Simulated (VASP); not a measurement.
The cost of calculations on Ba2ScNbO6

The system is a crystal of composition Ba2ScNbO6. A relaxation of cell and atoms at the r²SCAN level (10 atoms, 6×6×6 k mesh) needed 69 min in VASP, with 1 MPI rank on an AMD EPYC (Zen 5).

Starting cell: 10 atoms, space group Fm-3m, edges of 5.861 Å, angles of 60°, 14.23 Å³ per atom. Relaxations of cell and atoms, run with VASP 6.6.1. Settings: plane waves to 600 eV with PAW (Ba_sv, Nb_sv, O, Sc_sv); no spin polarisation.

Method  k mesh  Relaxed volume (Å³/atom)  Gap (eV)  Wall time  Hardware
PBE     4×4×4   14.32                     2.68      4.7 min    1 MPI rank, Intel Xeon Platinum 8375C (Ice Lake)
PBEsol  6×6×6   13.82                     2.69      12 min     1 MPI rank, AMD EPYC (Zen 5)
r²SCAN  6×6×6   14.09                     3.17      69 min     1 MPI rank, AMD EPYC (Zen 5)

No ratio to PBE is drawn for r²SCAN, since the runs differ in hardware and settings. The cell relaxes to 14.09 Å³ per atom with r²SCAN, against 13.82 with PBEsol. The time of r²SCAN includes a first step with PBE, which took 2.2 min.

Each step of the r²SCAN run was launched with:
    mpirun -np 1 vasp_std > vasp.out

Each time is the wall time of a single run on a shared host, where other jobs can slow it. Gaps are read on the k mesh, which can miss the band edges. The results hold for the settings shown, and need not be converged.
